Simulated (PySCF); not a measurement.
# How long does B3LYP take for C9H8O3?

C9H8O3 (SMILES O=C(O)C=Cc1ccc(O)cc1) has 20 atoms, and is taken here as neutral and with spin multiplicity 1. An NMR calculation at the B3LYP/pcSseg-1 level (244 basis functions) took 71 s in PySCF, on 1 thread of an AMD EPYC 9R14 (Zen 4).

Neighbour distances: C–O 1.21 to 1.35 Å, C–C 1.34 to 1.46 Å, O–H 0.97 Å, C–H 1.08 Å. NMR calculations, run with PySCF 2.14.0 (with in-house routines). Settings: pcSseg-1 (244 functions); density fitting. Each one ran with 1 thread of an AMD EPYC 9R14 (Zen 4).

| Method | Mean C shielding (ppm) | Mean H shielding (ppm) | HOMO–LUMO gap (eV) | Wall time | Notes |
| --- | --- | --- | --- | --- | --- |
| PBE | 45.6 | 24.94 | 3.00 | 1.7 min |  |
| B3LYP | 41.7 | 25.10 | 4.35 | 71 s |  |
| PBE0 | 47.4 | 24.86 | 4.71 | 82 s | also fields on a grid |

No ratio to PBE is drawn for B3LYP or PBE0, because of different settings or possibly different loads on the hosts. A busy host probably lengthened the runs of PBE, B3LYP and PBE0.

Each time is the wall time of a single run on a shared host, where other jobs can slow it. The results hold for the settings shown, and need not be converged.
